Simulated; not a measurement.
# How long does PBE0 take for CH4SeSn?

CH4SeSn (SMILES [CH3][Sn]#[SeH]) has 7 atoms, and is taken here as neutral and with spin multiplicity 3, which need not be its ground state. A run at the PBE0/def2-TZVPD level (186 basis functions) finished in 9.3 s, on 2 threads of an Arm Neoverse V2.

Neighbour distances: Sn–Se 2.57 Å, Sn–C 2.21 Å, Se–H 1.47 Å, C–H 1.10 Å. Single point, run with an electronic-structure code. Settings: def2-TZVPD (186 functions); unrestricted; core potential. PBE0 took 9.3 s on 2 threads of an Arm Neoverse V2. Result: energy −2656.01058 hartree.

Another geometry was used too. Neighbour distances: Sn–Se 2.56 Å, Sn–C 2.25 Å, Se–H 1.43 Å, C–H 1.09 Å. Single point, computed with an electronic-structure code. Settings: def2-SVP (92 functions); unrestricted; no search from other starts; core potential. r²SCAN-D4 took 2.5 s on 2 threads of an Arm Neoverse V2. Result: energy −2656.03870 hartree.

The PBE0/def2-TZVPD run was launched with `dft run input.yaml --threads 2 --pin off --max-ram 4350MiB --events-out events.jsonl --progress --plain --runs-dir runs`.

Times are wall-clock times, each measured once on a host shared with other jobs, which makes it rough. The program was a development build of December 2026, and later builds may differ in speed. Unless noted, its times include a search for a lower state from other starts. Results belong to these settings; their convergence is not shown here.
